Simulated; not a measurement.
# How long does r²SCAN take for NaGa31O48?

The system is a supercell of composition NaGa31O48 with a charge of −1 per cell. A run at the r²SCAN level (80 atoms, 1×1×1 k mesh) needed 28 s, on 8 threads of an Intel Xeon 6975P-C (Granite Rapids).

Cell: 80 atoms, edges of 10.798 Å, angles of 55.9°, 10.06 Å³ per atom. Single points with forces, computed with an electronic-structure code. Settings: a 1×1×1 k mesh; spin-polarised; total moment held. Each run used 8 threads of an Intel Xeon 6975P-C (Granite Rapids).
- PBE (plane waves to 420 eV with PAW (an earlier set); started from an earlier run): 4.1 s; no gap, largest force 0.007 eV/Å, net moment 1.00 μB
- r²SCAN (plane waves to 500 eV with PAW (an earlier set)): 28 s; no gap, largest force 0.236 eV/Å, net moment 1.00 μB

No ratio is drawn from the two times, since the runs differ in settings.

The r²SCAN run was launched with `dft run input.yaml --threads 8 --pin off --max-ram 19783MiB --backend cpu --events-out ev --progress --plain --runs-dir out`.

Times are wall-clock times, each measured once on a host shared with other jobs, which makes it rough. The program was a development build of December 2026, and later builds may differ in speed. With spin, its times can include a search for a lower state. The 1×1×1 mesh is coarse, and a denser one would cost more. The results hold for the settings shown, and need not be converged.
